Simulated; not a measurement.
Timings for CH6ClFSi2: ωB97X-V and B2GP-PLYP

CH6ClFSi2 has 11 atoms, and is taken here with a charge of +1 and with spin multiplicity 2. A run at the B2GP-PLYP/x2c-TZVPPall level (272 basis functions) finished in 16 s, on 4 threads of an AMD EPYC 9R45 (Zen 5). Every run below took under a minute.

Neighbour distances: C–Cl 1.80 Å, Si–C 1.91 Å, C–F 1.39 Å, Si–H 1.48 to 1.49 Å. Single point with forces, computed with an electronic-structure code. Settings: x2c-TZVPPall (272 functions); unrestricted; density fitting. B2GP-PLYP (17 frozen orbitals) took 16 s on 4 threads of an AMD EPYC 9R45 (Zen 5). Result: energy −1182.55060 hartree.

Another geometry was used too. Neighbour distances: C–Cl 1.78 Å, Si–C 1.87 to 1.94 Å, C–F 1.46 Å, Si–H 1.43 to 1.53 Å. The geometry need not be a minimum. Single point with forces, run with an electronic-structure code. Settings: pcseg-2 (246 functions); restricted open-shell. ωB97X-V took 8.5 s on 4 threads of an AMD EPYC 9R45 (Zen 5). Result: energy −1180.23240 hartree.

The B2GP-PLYP/x2c-TZVPPall run was launched with:
    dft run in.yaml --threads 4 --pin off --events-out ev --progress --plain --max-ram 10444MiB

Times are wall-clock times, each measured once on a host shared with other jobs, which makes it rough. The times of the program are those of a development build of December 2026. Unless noted, its times include a search for a lower state from other starts. Results belong to these settings; their convergence is not shown here.
